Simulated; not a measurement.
The cost of calculations on C12H12Sn

C12H12Sn has 25 atoms, and is taken here with a charge of +1 and with spin multiplicity 2. A run at the r²SCAN-D3(BJ)-ATM/x2c-TZVPPall level (600 basis functions) needed 23 s, on one NVIDIA H100 GPU and 11 threads of an AMD EPYC 7R13 (Zen 3).

Neighbour distances: Sn–C 2.13 Å, C–C 1.39 Å, Sn–H 1.71 Å, C–H 1.08 to 1.09 Å. Single point with forces, run with an electronic-structure code. Settings: def2-SVP (254 functions); unrestricted; no search from other starts; core potential. LDA took 2.4 s on 11 threads of an AMD EPYC 7R13 (Zen 3). Result: energy −673.48835 hartree.

Another geometry was used too. Neighbour distances: Sn–C 2.02 to 2.17 Å, C–C 1.00 to 1.73 Å, Sn–H 1.56 to 1.80 Å, C–H 0.86 to 1.28 Å. No bond of normal length joins C12H11Sn and H, which come within 1.48 Å. The geometry need not be a minimum. Single point with forces, computed with an electronic-structure code. Settings: x2c-TZVPPall (600 functions); restricted open-shell; scalar-relativistic. r²SCAN-D3(BJ)-ATM took 23 s on one NVIDIA H100 GPU and 11 threads of an AMD EPYC 7R13 (Zen 3). Result: energy −6640.18894 hartree.

The r²SCAN-D3(BJ)-ATM/x2c-TZVPPall run was launched with:
    dft run in.yaml --threads 11 --pin off --events-out ev --progress --plain --max-ram 166912MiB --backend cuda --devices 0, --max-vram 75GiB

Times are wall-clock times, each measured once on a shared host, where other jobs can slow it. The program was a development build of December 2026, and later builds may differ in speed. Unless noted, its times include a search for a lower state from other starts. Results belong to these settings; their convergence is not shown here.
